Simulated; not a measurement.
# Timings for VH3O4: PBE, PBE0 and more

VH3O4 has 8 atoms, and is taken here with a charge of −1 and with spin multiplicity 2. A run at the PBE0-D4/def2-TZVPD level (235 basis functions) finished in 9.5 s, on 4 threads of an Arm Neoverse V2, building on an earlier run. Every run below took under a minute.

Neighbour distances: V–O 1.56 to 2.04 Å, O–O 1.47 Å, V–H 1.61 Å, O–H 0.97 to 0.98 Å. Single points, computed with an electronic-structure code. Settings: def2-TZVPD (235 functions); unrestricted; no search from other starts; started from an earlier run. Each run used 4 threads of an Arm Neoverse V2.
- PBE-D4: 6.5 s; energy −1246.40277 hartree
- r²SCAN-D4: 13 s; energy −1246.74349 hartree
- PBE0-D4: 9.5 s; energy −1246.36121 hartree

No ratio to PBE-D4 is drawn for r²SCAN-D4 or PBE0-D4, because of a start from an earlier run. The highest filled level lies above zero in at least one run, where the extra charge is then held only by the finite basis.

The PBE0-D4 run was launched with `dft run in.yaml --threads 4 --pin off --events-out ev --progress --plain --max-ram 3916MiB`.

Times are wall-clock times, each measured once on a host shared with other jobs, which makes it rough. The program was a development build of December 2026, and later builds may differ in speed. Results belong to these settings; their convergence is not shown here.
